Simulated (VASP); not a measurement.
# Be16C7: results and run times by method

The system is a supercell of composition Be16C7 with a charge of −2 per cell. A run at the PBE0 level (23 atoms, 1×1×1 k mesh) took 91 s in VASP, on one NVIDIA H100 GPU and 1 MPI rank on an AMD EPYC 7R13 (Zen 3). Every run below took under five minutes.

Cell: 23 atoms, edges of 6.121 Å, angles of 60°, 7.05 Å³ per atom. Single point with forces and stress, computed with VASP 6.6.1. Settings: plane waves to 520 eV with PAW (Be, C); a 1×1×1 k mesh; no spin polarisation. PBE0 (PRECFOCK = Fast) took 91 s on one NVIDIA H100 GPU and 1 MPI rank on an AMD EPYC 7R13 (Zen 3). Result: largest force 0.085 eV/Å.

The time of PBE0 includes a first step with PBE, which took 41 s. A busy host probably lengthened the run of PBE0.

Cell: 23 atoms, edges of 6.121 Å, angles of 60°, 7.05 Å³ per atom. Its atoms' positions may differ from those above. Single point with forces and stress, run with VASP 6.6.1. Settings: plane waves to 520 eV with PAW (Be, C); a 2×2×2 shifted k mesh; no spin polarisation. PBE took 3.3 min with 1 MPI rank on an AMD EPYC 9R45 (Zen 5). Result: no gap, largest force 2.241 eV/Å.

The forces show that the atoms are well away from equilibrium.

Each step of the PBE0 run was launched with `mpirun -np 1 vasp_gam > vasp.out`.

Each time is the wall time of a single run on a host shared with other jobs, which makes it rough. Other jobs may have used the GPU too. The 1×1×1 and 2×2×2 meshes are coarse, and a denser one would cost more. The results hold for the settings shown, and need not be converged.
